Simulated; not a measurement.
Timings for K3BiO3: PBE and r²SCAN

The system is a crystal of composition K3BiO3. A run at the r²SCAN level (14 atoms, 6×6×6 k mesh) took 1.7 min, on 1 thread of an Intel Xeon Platinum 8259CL (Cascade Lake).

Cell: 14 atoms, space group R3c, edges of 6.889 Å, angles of 101.1°, 21.85 Å³ per atom. Single points with forces and stress, computed with an electronic-structure code. Settings: no spin polarisation. Hardware for each run: 1 thread of an Intel Xeon Platinum 8259CL (Cascade Lake).

Method  Basis        k mesh  Gap (eV)  Pressure (GPa)  Largest force (eV/Å)  Wall time
PBE     PAW, 420 eV  3×3×3   3.22      0.0             0.001                 10 s
r²SCAN  PAW, 500 eV  6×6×6   3.48      −2.2            0.375                 1.7 min

No ratio is drawn from the two times, since the runs differ in settings.

The r²SCAN run was launched with:
    dft run input.yaml --threads 1 --pin off --max-ram 2560MiB --backend cpu --events-out ev --progress --plain --runs-dir out

Times are wall-clock times, each measured once on a host shared with other jobs, which makes it rough. The program was a development build of December 2026, and later builds may differ in speed. Gaps are read on the k mesh, which can miss the band edges. The results hold for the settings shown, and need not be converged.
